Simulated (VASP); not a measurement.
# The cost of calculations on Ho

The system is a crystal of composition Ho. A run at the HSE06 level (1 atom, 6×6×6 k mesh) needed 57 min in VASP, with 4 MPI ranks on an Intel Xeon Platinum 8375C (Ice Lake).

Cell: 1 atom, space group Fm-3m, edges of 3.527 Å, angles of 60°, 31.03 Å³ per atom. Single points with populations, run with VASP 6.6.1. Settings: spin-polarised.

| Method | Basis | k mesh | Gap (eV) | Pressure (GPa) | Net moment (μB) | Wall time | Hardware | Notes |
| --- | --- | --- | --- | --- | --- | --- | --- | --- |
| PBE | PAW (Ho), 600 eV | 9×9×9 | none | 2.8 | 3.57 | 1.8 min | 1 MPI rank, AMD EPYC 7R13 (Zen 3) |  |
| PBEsol | PAW (Ho), 600 eV | 18×18×18 | none | −0.4 | 3.56 | 6.4 min | 1 MPI rank, Intel Xeon Platinum 8488C (Sapphire Rapids) | also fields on a grid |
| r²SCAN | PAW (Ho), 800 eV | 13×13×13 | none | 3.0 | 3.78 | 13 min | 1 MPI rank, Intel Xeon Platinum 8488C (Sapphire Rapids) | also fields on a grid |

No ratio to PBE is drawn for r²SCAN, since the runs differ in hardware and settings. The time of r²SCAN includes a first step with PBE, which took 4.3 min.

Another cell: 1 atom, space group Fm-3m, edges of 3.606 Å, angles of 60°, 33.16 Å³ per atom. Single point with populations, computed with VASP 6.6.1. Settings: plane waves to 520 eV with PAW (Ho); a 6×6×6 k mesh; spin-polarised. HSE06 took 57 min with 4 MPI ranks on an Intel Xeon Platinum 8375C (Ice Lake). Result: no gap, pressure 5.5 GPa, net moment 3.36 μB.

The time of HSE06 includes a first step with PBE, which took 38 s.

Each step of the HSE06 run was launched with `mpirun -np 4 vasp_std > vasp.out`.

Times are wall-clock times, each measured once on a shared host, where other jobs can slow it. Some runs may not have reached the lowest state. The results hold for the settings shown, and need not be converged.
